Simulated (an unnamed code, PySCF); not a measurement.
# C4H9BO2 at 4 levels of theory: results, times and hardware

C4H9BO2 (SMILES OB(O)C1CCC1) has 16 atoms, and is taken here as neutral and with spin multiplicity 1. An NMR calculation at the PBE0/pcSseg-1 level (164 basis functions) finished in 35 s in PySCF, on 1 thread of an Intel Xeon Platinum 8259CL (Cascade Lake).

Neighbour distances include: B–O 1.35 to 1.36 Å, C–C 1.53 to 1.55 Å, B–C 1.60 Å, O–H 0.96 Å. NMR calculations, computed with PySCF 2.14.0 (with in-house routines). Settings: density fitting. Each one ran with 1 thread of an Intel Xeon Platinum 8259CL (Cascade Lake).

| Method | Basis | Mean C shielding (ppm) | Mean H shielding (ppm) | HOMO–LUMO gap (eV) | Wall time | Notes |
| --- | --- | --- | --- | --- | --- | --- |
| BLYP | 6-311G** (180 functions) | 154.8 | 29.75 | 6.44 | 54 s |  |
| PBE0 | pcSseg-1 (164 functions) | 163.0 | 29.24 | 9.00 | 35 s | also field gradients and fields on a grid |
| mPW1PW91 | def2-SVPD (218 functions) | 174.4 | 29.31 | 8.00 | 37 s | continuum solvent, tetrahydrofuran |

No ratio to BLYP/6-311G** is drawn for PBE0/pcSseg-1 or mPW1PW91/def2-SVPD, since the runs differ in settings.

Another geometry was used too. Neighbour distances include: B–O 1.36 Å, C–C 1.54 to 1.55 Å, B–C 1.60 Å, O–H 0.96 Å. Single point, run with the unnamed code. Settings: def2-SVP (143 functions); no search from other starts. r²SCAN-D4 result: energy −332.78592 hartree.

The r²SCAN-D4/def2-SVP run was launched with `dft run input.yaml --threads 4 --pin off --max-ram 7830MiB --events-out events.jsonl --progress --plain --runs-dir runs`.

Times are wall-clock times, each measured once on a host shared with other jobs, which makes it rough. The unnamed code was a development build of December 2026. Results belong to these settings; their convergence is not shown here.
